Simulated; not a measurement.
# What PBE and r²SCAN cost for LiB6C

The system is a crystal of composition LiB6C. A run at the r²SCAN level (16 atoms, 7×7×7 k mesh) needed 88 s, on 1 thread of an Arm Neoverse V2. Every run below took under five minutes.

Cell: 16 atoms, space group Amm2, edges of 4.692, 5.301 and 5.301 Å, angles of 115.7°, 90° and 90°, 7.42 Å³ per atom. Single points with forces and stress, computed with an electronic-structure code. Settings: no spin polarisation.
- PBE (plane waves to 420 eV with PAW; 4×4×4 mesh): 8.7 s on 1 thread of an Arm Neoverse V1; gap 1.40 eV, pressure 1.4 GPa, largest force 0.131 eV/Å
- r²SCAN (plane waves to 500 eV with PAW; 7×7×7 mesh; also populations and field gradients): 88 s on 1 thread of an Arm Neoverse V2; gap 1.55 eV, pressure 0.0 GPa, largest force 0.083 eV/Å

No ratio is drawn from the two times, since the runs differ in hardware and settings.

The r²SCAN run was launched with `dft run input.yaml --threads 1 --pin off --max-ram 2560MiB --backend cpu --events-out ev --progress --plain --runs-dir out`.

Times are wall-clock times, each measured once on a host shared with other jobs, which makes it rough. The times of the program are those of a development build of December 2026. Gaps are read on the k mesh, which can miss the band edges. Results belong to these settings; their convergence is not shown here.
